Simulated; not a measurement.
What PBE and CCSD(T) cost for CH2Fe

CH2Fe has 4 atoms, and is taken here as neutral and with spin multiplicity 3, which need not be its ground state. A run at the CCSD(T)/def2-SVP level (55 basis functions) finished in 64 s, on 1 thread of an AMD EPYC 7R13 (Zen 3). Every run below took under five minutes.

Neighbour distances: Fe–C 1.70 Å, C–H 1.10 Å. Single points, computed with an electronic-structure code. Settings: unrestricted.

Method   Basis                       Energy (hartree)  Correlation energy (hartree)  Wall time  Hardware                                            Notes
PBE      def2-SVP (55 functions)     −1302.41167       –                             37 s       1 thread, AMD EPYC 7R13 (Zen 3)
B97M-V   def2-SVP (55 functions)     −1302.41208       –                             43 s       1 thread, AMD EPYC 7R13 (Zen 3)
r²SCAN   def2-SVP (55 functions)     −1302.65630       –                             42 s       1 thread, AMD EPYC 7R13 (Zen 3)
HF       def2-SVP (55 functions)     −1301.13954       –                             13 s       1 thread, AMD EPYC 7R13 (Zen 3)
B3LYP    def2-SVP (55 functions)     −1302.73248       –                             20 s       1 thread, AMD EPYC 7R13 (Zen 3)
PBE0     def2-SVP (55 functions)     −1302.41740       –                             19 s       1 thread, AMD EPYC 7R13 (Zen 3)
ωB97M-V  def2-SVP (55 functions)     −1302.59005       –                             2.2 min    1 thread, AMD EPYC 7R13 (Zen 3)
B2PLYP   def2-SVP (55 functions)     −1302.33195       –                             53 s       1 thread, AMD EPYC 7R13 (Zen 3)                     10 frozen orbitals
RPA@PBE  def2-SVP (55 functions)     −1301.58495       −0.59978                      50 s       1 thread, AMD EPYC 7R13 (Zen 3)                     10 frozen orbitals
RPA@PBE  def2-TZVPP (123 functions)  −1301.97117       −0.77005                      86 s       1 × NVIDIA H100 + 2 threads, AMD EPYC 7R13 (Zen 3)  10 frozen orbitals
CCSD(T)  def2-SVP (55 functions)     −1301.44102       −0.30148                      64 s       1 thread, AMD EPYC 7R13 (Zen 3)                     10 frozen orbitals

No ratio to PBE/def2-SVP is drawn for the higher levels, because of different hardware or settings or searches for a lower state. ⟨S²⟩ of the unrestricted determinant reaches 3.80, against 2.00 for a pure spin state. The T1 diagnostic reaches 0.085, so coupled cluster is less dependable here than usual.

The CCSD(T)/def2-SVP run was launched with:
    dft run in.yaml --threads 1 --pin off --events-out ev --progress --plain --max-ram 2816MiB --backend cpu

Times are wall-clock times, each measured once on a host shared with other jobs, which makes it rough. Other jobs may have used the GPU too. The times of the program are those of a development build of December 2026. Unless noted, its times include a search for a lower state from other starts. Results belong to these settings; their convergence is not shown here.
